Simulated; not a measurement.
# How long does CCSD(T) take for C4H12ClGaN2?

C4H12ClGaN2 (SMILES C[N](C)[Ga]([Cl])[N](C)C) has 20 atoms, and is taken here as neutral and with spin multiplicity 1. A run at the CCSD(T)/def2-TZVPP level (444 basis functions) took 42 s, on one NVIDIA H100 GPU and 4 threads of an AMD EPYC 7R13 (Zen 3). Every run below took under a minute.

Neighbour distances: Ga–Cl 2.15 Å, Ga–N 1.81 Å, C–N 1.44 Å, C–H 1.09 to 1.10 Å. Single points, computed with an electronic-structure code. Each one ran with one NVIDIA H100 GPU and 4 threads of an AMD EPYC 7R13 (Zen 3).

| Method | Basis | Energy (hartree) | Correlation energy (hartree) | HOMO–LUMO gap (eV) | Dipole (D) | Wall time | Notes |
| --- | --- | --- | --- | --- | --- | --- | --- |
| LDA | def2-TZVPP (444 functions) | −2647.48143 | – | 3.67 | – | 3.6 s |  |
| revPBE-D4 | def2-TZVPP (444 functions) | −2654.13136 | – | 3.90 | – | 4.1 s |  |
| B97M-V | def2-TZVPP (444 functions) | −2653.88989 | – | 4.29 | – | 6.0 s |  |
| r²SCAN-D4 | def2-TZVPP (444 functions) | −2654.19726 | – | 4.33 | 2.57 | 4.7 s | also forces |
| CAM-B3LYP-D4 | def2-TZVPP (444 functions) | −2654.40288 | – | 8.41 | – | 3.3 s |  |
| HSE06-D4 | def2-TZVPP (444 functions) | −2653.65703 | – | 5.28 | – | 3.7 s |  |
| PBE0-D4 | def2-TZVPP (444 functions) | −2653.68189 | – | 6.05 | – | 4.1 s |  |
| PBE-QIDH | def2-TZVPP (444 functions) | −2653.21598 | – | – | – | 4.7 s | 20 frozen orbitals |
| MP2 | def2-QZVPP (861 functions) | −2652.23875 | −1.88380 | – | – | 15 s | 20 frozen orbitals |
| RPA@PBE | def2-TZVPP (444 functions) | −2652.68881 | −2.50544 | – | – | 4.7 s | 20 frozen orbitals |
| CCSD(T) | def2-TZVPP (444 functions) | −2651.96281 | −1.67376 | – | – | 42 s | 20 frozen orbitals |

No ratio to LDA/def2-TZVPP is drawn for the higher levels, because of different settings or a GPU on a shared host.

The CCSD(T)/def2-TZVPP run was launched with `dft run in.yaml --threads 4 --pin off --events-out ev --progress --plain --max-ram 46080MiB --backend cuda --devices 0, --max-vram 37GiB`.

Each time is the wall time of a single run on a shared host, where other jobs can slow it. Other jobs may have used the GPU too. The times of the program are those of a development build of December 2026. Unless noted, its times include a search for a lower state from other starts. Results belong to these settings; their convergence is not shown here.
